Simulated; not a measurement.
# C4H7NO3S at 3 levels of theory: results, times and hardware

C4H7NO3S (SMILES NC(=O)C1CCS1(=O)=O) has 16 atoms, and is taken here as neutral and with spin multiplicity 1. A run at the CCSD(T)/def2-SVP level (165 basis functions) finished in 96 s, on 4 threads of an Arm Neoverse V1. Every run below took under five minutes.

Neighbour distances include: S–O 1.47 Å, C–S 1.83 to 1.86 Å, C–O 1.22 Å, C–N 1.36 Å. Single points, run with an electronic-structure code. Each run used 4 threads of an Arm Neoverse V1.
- MP2 (def2-TZVPP, 388 functions; 13 frozen orbitals): 17 s; energy −834.02639 hartree, correlation energy −1.76323 hartree
- CCSD(T) (def2-SVP, 165 functions; 13 frozen orbitals): 96 s; energy −833.05587 hartree, correlation energy −1.50240 hartree

No cost ratio is given, since the runs differ in settings.

Another geometry was used too. Neighbour distances include: S–O 1.43 to 1.44 Å, C–S 1.83 to 1.84 Å, C–O 1.21 Å, C–N 1.35 Å. Single point, run with an electronic-structure code. Settings: def2-SVP (165 functions); no search from other starts. r²SCAN-D4 took 3.0 s on 4 threads of an Arm Neoverse V1. Result: energy −834.49001 hartree.

The CCSD(T)/def2-SVP run was launched with `dft run input.yaml --threads 4 --pin off --max-ram 7830MiB --events-out events.jsonl --progress --plain --runs-dir runs`.

Times are wall-clock times, each measured once on a shared host, where other jobs can slow it. The times of the program are those of a development build of December 2026. Unless noted, its times include a search for a lower state from other starts. Results belong to these settings; their convergence is not shown here.
